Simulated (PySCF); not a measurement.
# The cost of calculations on BHOBrF

The system is BHOBrF in a periodic box. A run at the G₀W₀@PBE0 level (5 atoms, 1×1×1 k mesh) needed 15 s in PySCF, on 2 threads of an Arm Neoverse V1, building on an earlier run.

Cell: 5 atoms, edges of 11.000, 12.000 and 12.000 Å, angles of 90°. Single points, computed with PySCF 2.14.0. Settings: Gaussian basis def2-svp (all-electron); a 1×1×1 k mesh; no spin polarisation; integrals read from an earlier run. Each one ran with 2 threads of an Arm Neoverse V1.

| Method | Gap (eV) | Correlation energy (eV/atom) | Wall time | Notes |
| --- | --- | --- | --- | --- |
| RPA@PBE | – | −5.342 | 20 s | 12 frozen bands; time includes a second solve with a finite-size correction |
| G₀W₀@PBE0 | 13.37 | – | 15 s | 12 frozen bands |

No cost ratio is given, because of a start from an earlier run. The 13.37 eV of G₀W₀@PBE0 is a quasiparticle gap; its starting point has 9.24 eV.

The G₀W₀@PBE0 run was launched with `OMP_NUM_THREADS=2 python -u run.py > log`.

Times are wall-clock times, each measured once on a host shared with other jobs, which makes it rough. Gaps lie between the cell's highest filled and lowest empty level on the k mesh. Results belong to these settings; their convergence is not shown here.
